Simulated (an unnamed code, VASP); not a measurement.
What PBE and G₀W₀@PBE cost for Sr2SeO

The system is a crystal of composition Sr2SeO. A run at the G₀W₀@PBE level (4 atoms, 4×4×4 k mesh) took 24 min in the unnamed code, on 2 threads of an Arm Neoverse V1.

Cell: 4 atoms, space group R-3m, edges of 7.082 Å, angles of 32.9°, 23.33 Å³ per atom. Single points, computed with the unnamed code. Settings: no spin polarisation.

Method      Basis        k mesh  Gap (eV)  Pressure (GPa)  Largest force (eV/Å)  Wall time  Hardware                    Notes
PBE         PAW, 420 eV  6×6×6   1.97      0.9             0.056                 1.1 s      4 threads, Arm Neoverse V2  also forces and stress
r²SCAN      PAW, 500 eV  6×6×6   2.38      0.0             0.001                 6.0 s      2 threads, Arm Neoverse V2  also forces and stress
HSE06       PAW, 420 eV  4×4×4   2.91      −0.1            0.034                 16 s       4 threads, Arm Neoverse V2  also forces, stress and fields on a grid
G₀W₀@HSE06  PAW, 420 eV  4×4×4   3.81      –               –                     11 min     2 threads, Arm Neoverse V1  350 empty bands; screening to 140 eV; contour deformation
G₀W₀@LDA    PAW, 420 eV  4×4×4   3.26      –               –                     5.9 min    2 threads, Arm Neoverse V1  350 empty bands; screening to 140 eV; contour deformation
G₀W₀@PBE    PAW, 420 eV  4×4×4   3.41      –               –                     24 min     2 threads, Arm Neoverse V1  644 empty bands; screening to 210 eV; contour deformation

No ratio to PBE is drawn for the higher levels, since the runs differ in hardware or settings. The 3.81 eV of G₀W₀@HSE06 is a quasiparticle gap; its starting point has 2.91 eV.

The cell is the same as above. Single points, computed with VASP 6.6.1. Settings: a 4×4×4 k mesh; no spin polarisation.

Method    Basis                                Gap (eV)  Pressure (GPa)  Largest force (eV/Å)  Hardware                                                 Notes
PBE       PAW (O, Se, Sr_sv), 600 eV           1.93      1.2             0.069                 1 MPI rank, Intel Xeon Platinum 8488C (Sapphire Rapids)  also forces and stress
r²SCAN    PAW (O, Se, Sr_sv), 520 eV           2.34      0.3             0.018                 1 MPI rank, Intel Xeon Platinum 8259CL (Cascade Lake)    also forces and stress
G₀W₀@LDA  PAW (O_GW, Se_GW, Sr_sv_GW), 500 eV  3.11      –               –                     1 MPI rank, Intel Xeon 6975P-C (Granite Rapids)          46 bands; screening to 60 eV; PRECFOCK = Fast

The 3.11 eV of G₀W₀@LDA is a quasiparticle gap; its starting point has 1.77 eV.

Starting cell: 4 atoms, space group R-3m, edges of 7.131 Å, angles of 32.8°, 23.72 Å³ per atom. Relaxation of cell and atoms, run with the unnamed code. Settings: plane waves to 500 eV with PAW; a 6×6×6 k mesh; no spin polarisation. r²SCAN took 89 s on 2 threads of an Intel Xeon at 2.5 GHz (Skylake/Cascade Lake). Result: relaxed volume 23.33 Å³/atom, gap 2.38 eV.

The G₀W₀@PBE run was launched with:
    dft run input.yaml --threads 2 --pin off --max-ram 3686MiB --backend cpu --events-out ev --progress --plain --runs-dir out

Times are wall-clock times, each measured once on a host shared with other jobs, which makes it rough. The unnamed code was a development build of December 2026, and later builds may differ in speed. Gaps are read on the k mesh, which can miss the band edges. The results hold for the settings shown, and need not be converged.
